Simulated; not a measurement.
# What PBE and r²SCAN cost for YW

The system is a crystal of composition YW. A relaxation of cell and atoms at the r²SCAN level (2 atoms, 18×18×14 k mesh) finished in 2.7 min, on 1 thread of an Intel Xeon 6975P-C (Granite Rapids).

Starting cell: 2 atoms, space group P4/mmm, edges of 3.243, 3.243 and 4.251 Å, angles of 90°, 22.36 Å³ per atom. Relaxations of cell and atoms, run with an electronic-structure code. Settings: an 18×18×14 k mesh; no spin polarisation. Each run used 1 thread of an Intel Xeon 6975P-C (Granite Rapids).

| Method | Basis | Relaxed volume (Å³/atom) | Gap (eV) | Wall time | Notes |
| --- | --- | --- | --- | --- | --- |
| PBE | PAW, 420 eV | 21.09 | none | 92 s |  |
| r²SCAN | PAW, 500 eV | 20.91 | none | 2.7 min | also fields on a grid |

No ratio is drawn from the two times, since the runs differ in settings.

The r²SCAN run was launched with `dft run input.yaml --threads 1 --pin off --max-ram 2560MiB --backend cpu --events-out ev --progress --plain --runs-dir out`.

Each time is the wall time of a single run on a host shared with other jobs, which makes it rough. The program was a development build of December 2026, and later builds may differ in speed. Results belong to these settings; their convergence is not shown here.
